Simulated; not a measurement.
Timings for SiNO2: r²SCAN, CCSD(T) and more

SiNO2 (SMILES O=[Si]=N[O-]) has 4 atoms, and is taken here with a charge of −1 and with spin multiplicity 1. A run at the CCSD(T)/def2-TZVPPD level (165 basis functions) needed 22 s, on 2 threads of an Arm Neoverse V1.

Neighbour distances: Si–O 1.53 Å, Si–N 1.61 Å, N–O 1.31 Å. Single points, run with an electronic-structure code. Each one ran with 2 threads of an Arm Neoverse V1.

Method     Basis                     Energy (hartree)  Wall time  Notes
r²SCAN-D4  def2-SVPD (90 functions)  −494.29389        1.1 s      no search from other starts
HF         STO-3G (24 functions)     −486.65004        0.08 s

No cost ratio is given, since the runs differ in settings.

Another geometry was used too. Neighbour distances: Si–O 1.58 Å, Si–N 1.74 Å, N–O 1.23 Å. Single point, computed with an electronic-structure code. Settings: def2-TZVPPD (165 functions). CCSD(T) (8 frozen orbitals) took 22 s on 2 threads of an Arm Neoverse V1. Result: energy −493.97016 hartree, correlation energy −0.85129 hartree.

The CCSD(T)/def2-TZVPPD run was launched with:
    dft run input.yaml --threads 2 --pin off --max-ram 4350MiB --events-out events.jsonl --progress --plain --runs-dir runs

Times are wall-clock times, each measured once on a host shared with other jobs, which makes it rough. The times of the program are those of a development build of December 2026. Unless noted, its times include a search for a lower state from other starts. The results hold for the settings shown, and need not be converged.
